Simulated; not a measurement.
# The cost of calculations on LiSi2H3O

LiSi2H3O has 7 atoms, and is taken here as neutral and with spin multiplicity 1. A run at the CCSD(T)/def2-TZVPP level (176 basis functions) needed 39 s, on 2 threads of an Arm Neoverse V1.

Neighbour distances include: Si–Si 2.17 Å, Si–O 1.74 Å, Li–Si 2.51 to 2.52 Å, Li–O 1.86 Å. Single points, run with an electronic-structure code. Settings: def2-TZVPP (176 functions). Each run used 2 threads of an Arm Neoverse V1.

| Method | Energy (hartree) | Correlation energy (hartree) | HOMO–LUMO gap (eV) | Wall time | Notes |
| --- | --- | --- | --- | --- | --- |
| PBE-D4 | −663.20628 | – | – | 3.2 s |  |
| r²SCAN-D4 | −663.50550 | – | – | 6.5 s |  |
| B3LYP-D4 | −663.65632 | – | – | 5.5 s |  |
| PBE0-D4 | −663.25914 | – | 3.93 | 4.8 s |  |
| ωB97M-V | −663.52096 | – | – | 15 s |  |
| CCSD(T) | −662.55793 | −0.58575 | – | 39 s | 11 frozen orbitals |

At the same numerical settings on the same kind of machine, r²SCAN-D4 took about 2.1 times as long as PBE-D4, ωB97M-V about 4.6 times and CCSD(T) about 12 times.

The CCSD(T) run was launched with `dft run in.yaml --threads 2 --pin off --events-out ev --progress --plain --max-ram 4352MiB`.

Times are wall-clock times, each measured once on a host shared with other jobs, which makes it rough. The program was a development build of December 2026, and later builds may differ in speed. Unless noted, its times include a search for a lower state from other starts. Results belong to these settings; their convergence is not shown here.
